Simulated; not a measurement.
# How long does CCSD(T) take for C4H6BClSi?

C4H6BClSi (SMILES [SiH3]C1=CC=CB1Cl) has 13 atoms, and is taken here as neutral and with spin multiplicity 3, which need not be its ground state. A run at the CCSD(T)/def2-SVP level (136 basis functions) took 3.7 min, on 2 threads of an Intel Xeon at 2.5 GHz (Skylake/Cascade Lake). Every run below took under five minutes.

Neighbour distances include: B–Cl 1.77 Å, Si–C 1.87 Å, C–C 1.39 to 1.45 Å, B–C 1.54 to 1.55 Å. Single points, run with an electronic-structure code. Settings: unrestricted. Each one ran with 2 threads of an Intel Xeon at 2.5 GHz (Skylake/Cascade Lake).

| Method | Basis | Energy (hartree) | Correlation energy (hartree) | Wall time | Notes |
| --- | --- | --- | --- | --- | --- |
| MP2 | def2-TZVPP (323 functions) | −929.14528 | −0.99389 | 86 s | 15 frozen orbitals |
| CCSD(T) | def2-SVP (136 functions) | −928.59851 | −0.89793 | 3.7 min | 15 frozen orbitals |

No cost ratio is given, since the runs differ in settings.

The CCSD(T)/def2-SVP run was launched with `dft run input.yaml --threads 2 --pin off --max-ram 5220MiB --events-out events.jsonl --progress --plain --runs-dir runs`.

Times are wall-clock times, each measured once on a host shared with other jobs, which makes it rough. The program was a development build of December 2026, and later builds may differ in speed. Unless noted, its times include a search for a lower state from other starts. The results hold for the settings shown, and need not be converged.
